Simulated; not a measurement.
# What r²SCAN and PBE0 cost for SiH2SF

SiH2SF (SMILES F[SiH2][S-]) has 5 atoms, and is taken here with a charge of −1 and with spin multiplicity 3, which need not be its ground state. A run at the PBE0/def2-TZVPD level (147 basis functions) took 83 s, on 1 thread of an AMD EPYC (Zen 3). Every run below took under five minutes.

Neighbour distances: Si–S 2.03 Å, Si–F 1.69 Å, Si–H 1.51 Å. Single point, run with an electronic-structure code. Settings: def2-TZVPD (147 functions); unrestricted. PBE0 took 83 s on 1 thread of an AMD EPYC (Zen 3). Result: energy −788.44371 hartree.

Another geometry was used too. Neighbour distances: Si–S 2.02 Å, Si–F 1.65 Å, Si–H 1.47 Å. Single point, run with an electronic-structure code. Settings: def2-SVPD (90 functions); unrestricted; no search from other starts. r²SCAN-D4 took 17 s on 1 thread of an AMD EPYC (Zen 3). Result: energy −788.33129 hartree.

The PBE0/def2-TZVPD run was launched with `dft run input.yaml --threads 1 --pin off --max-ram 2610MiB --events-out events.jsonl --progress --plain --runs-dir runs`.

Each time is the wall time of a single run on a shared host, where other jobs can slow it. The program was a development build of December 2026, and later builds may differ in speed. Unless noted, its times include a search for a lower state from other starts. Results belong to these settings; their convergence is not shown here.
